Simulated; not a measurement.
# Timings for CrAl3: PBE and r²SCAN

The system is a crystal of composition CrAl3. A relaxation of cell and atoms at the r²SCAN level (4 atoms, 4×4×4 k mesh) needed 84 s, on 1 thread of an Arm Neoverse V1. Every run below took under five minutes.

Starting cell: 4 atoms, space group Pm-3m, edges of 4.027 Å, angles of 90°, 16.32 Å³ per atom. Relaxations of cell and atoms, run with an electronic-structure code. Settings: a 4×4×4 k mesh. Each one ran with 1 thread of an Arm Neoverse V1.

| Method | Basis | Relaxed volume (Å³/atom) | Gap (eV) | Net moment (μB) | Wall time | Notes |
| --- | --- | --- | --- | --- | --- | --- |
| PBE | PAW, 420 eV | 26.37 | none | – | 11 s | no spin polarisation |
| r²SCAN | PAW, 500 eV | 27.90 | none | 2.91 | 84 s | spin-polarised; also populations |

No cost ratio is given, since the runs differ in settings.

The r²SCAN run was launched with `dft run input.yaml --threads 1 --pin off --max-ram 3072MiB --backend cpu --events-out ev --progress --plain --runs-dir out`.

Times are wall-clock times, each measured once on a host shared with other jobs, which makes it rough. The program was a development build of December 2026, and later builds may differ in speed. Some runs may not have reached the lowest state. The results hold for the settings shown, and need not be converged.
